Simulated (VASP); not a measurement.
# Li4Ge2Si at 2 levels of theory: results, times and hardware

The system is a crystal of composition Li4Ge2Si. A run at the r²SCAN level (7 atoms, 8×8×8 k mesh) finished in 42 min in VASP, with 1 MPI rank on an AMD EPYC (Zen 5).

Cell: 7 atoms, space group R3m, edges of 4.641, 4.641 and 6.896 Å, angles of 70.3°, 109.7° and 120°, 16.94 Å³ per atom. Single point with forces and stress, computed with VASP 6.6.1. Settings: plane waves to 520 eV with PAW (Ge_d, Li_sv, Si); an 8×8×8 k mesh; no spin polarisation. PBE took 5.0 min with 1 MPI rank on an Intel Xeon 6975P-C (Granite Rapids). Result: no gap, largest force 0.930 eV/Å.

The forces show that the atoms are well away from equilibrium.

Another cell: 7 atoms, space group R3m, edges of 4.668, 4.668 and 6.935 Å, angles of 70.3°, 109.7° and 120°, 17.23 Å³ per atom. Single point with forces and stress, run with VASP 6.6.1. Settings: plane waves to 830 eV with PAW (Ge_d, Li_sv, Si); an 8×8×8 k mesh; no spin polarisation. r²SCAN took 42 min with 1 MPI rank on an AMD EPYC (Zen 5). Result: no gap, pressure −2.7 GPa, largest force 0.955 eV/Å.

The forces show that the atoms are well away from equilibrium. The time of r²SCAN includes a first step with PBE, which took 6.5 min.

Each step of the r²SCAN run was launched with `mpirun -np 1 vasp_std > vasp.out`.

Each time is the wall time of a single run on a shared host, where other jobs can slow it. Results belong to these settings; their convergence is not shown here.
